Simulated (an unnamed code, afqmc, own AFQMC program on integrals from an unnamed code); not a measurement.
# CH3AlN: results and run times by method

CH3AlN has 6 atoms, and is taken here as neutral and with spin multiplicity 2. A run at the CCSD(T)/def2-QZVPP level (274 basis functions) finished in 20 s in the unnamed code, on one NVIDIA H100 GPU and 1 thread of an AMD EPYC 7R13 (Zen 3).

Neighbour distances: C–N 1.16 Å, Al–H 1.59 Å, C–H 1.09 Å. No bond of normal length joins AlH2 and CHN, which come within 1.94 Å. The geometry need not be a minimum. Single points, computed with the unnamed code.

| Method | Basis | Energy (hartree) | Correlation energy (hartree) | Wall time | Hardware | Notes |
| --- | --- | --- | --- | --- | --- | --- |
| PBE | cc-pVDZ (61 functions) | −336.70345 | – | 2.3 s | 1 thread, AMD EPYC 7R13 (Zen 3) | unrestricted |
| r²SCAN | cc-pVDZ (61 functions) | −336.87607 | – | 2.9 s | 1 thread, AMD EPYC 7R13 (Zen 3) | unrestricted |
| HF | cc-pVDZ (61 functions) | −335.87084 | – | 1.6 s | 1 thread, AMD EPYC 7R13 (Zen 3) | unrestricted |
| B3LYP | cc-pVDZ (61 functions) | −336.98638 | – | 1.6 s | 1 thread, AMD EPYC 7R13 (Zen 3) | unrestricted |
| PBE0 | cc-pVDZ (61 functions) | −336.72956 | – | 1.7 s | 1 thread, AMD EPYC 7R13 (Zen 3) | unrestricted |
| ωB97M-V | cc-pVDZ (61 functions) | −336.90079 | – | 6.0 s | 1 thread, AMD EPYC 7R13 (Zen 3) | unrestricted |
| B2PLYP | cc-pVDZ (61 functions) | −336.74750 | – | 1.9 s | 1 thread, AMD EPYC 7R13 (Zen 3) | 7 frozen orbitals; unrestricted |
| RPA@PBE | cc-pVDZ (61 functions) | −336.43269 | −0.58913 | 3.3 s | 1 thread, AMD EPYC 7R13 (Zen 3) | 7 frozen orbitals; unrestricted |
| MRCISD+Q(3,3) | cc-pVDZ (61 functions) | −336.25295 | – | 8.5 s | 1 × NVIDIA H100 + 2 threads, AMD EPYC 7R13 (Zen 3) | frozen core; restricted open-shell |
| CCSD(T) | cc-pVDZ (61 functions) | −336.26077 | −0.38993 | 6.0 s | 1 thread, AMD EPYC 7R13 (Zen 3) | 7 frozen orbitals; unrestricted |
| CCSD(T) | def2-QZVPP (274 functions) | −336.40737 | −0.48930 | 20 s | 1 × NVIDIA H100 + 1 thread, AMD EPYC 7R13 (Zen 3) | 7 frozen orbitals; unrestricted |
| CCSDT(Q) | cc-pVDZ (61 functions) | −336.26328 | −0.39244 | 6.0 s | 1 × NVIDIA H100 + 2 threads, AMD EPYC 7R13 (Zen 3) | 7 frozen orbitals; unrestricted |

No ratio to PBE/cc-pVDZ is drawn for the higher levels, because of different hardware or settings or searches for a lower state. CCSDT(Q)/cc-pVDZ lies 2.51 millihartree below CCSD(T)/cc-pVDZ.

The geometry is the same as above. Single point, computed with afqmc (an in-house AFQMC program). Settings: cc-pVDZ (61 functions); unrestricted; 15 correlated electrons; integrals made beforehand; AFQMC/CISD (phaseless, with the CISD trial state; statistical error 0.22 millihartree). Result: energy −336.26251 hartree.

The CCSD(T)/def2-QZVPP run was launched with `dft run in.yaml --threads 1 --pin off --events-out ev --progress --plain --max-ram 15360MiB --backend cuda --devices 0, --max-vram 18GiB`.

Times are wall-clock times, each measured once on a host shared with other jobs, which makes it rough. Other jobs may have used the GPU too. The times of the unnamed code are those of a development build of December 2026. Unless noted, its times include a search for a lower state from other starts. Results belong to these settings; their convergence is not shown here.
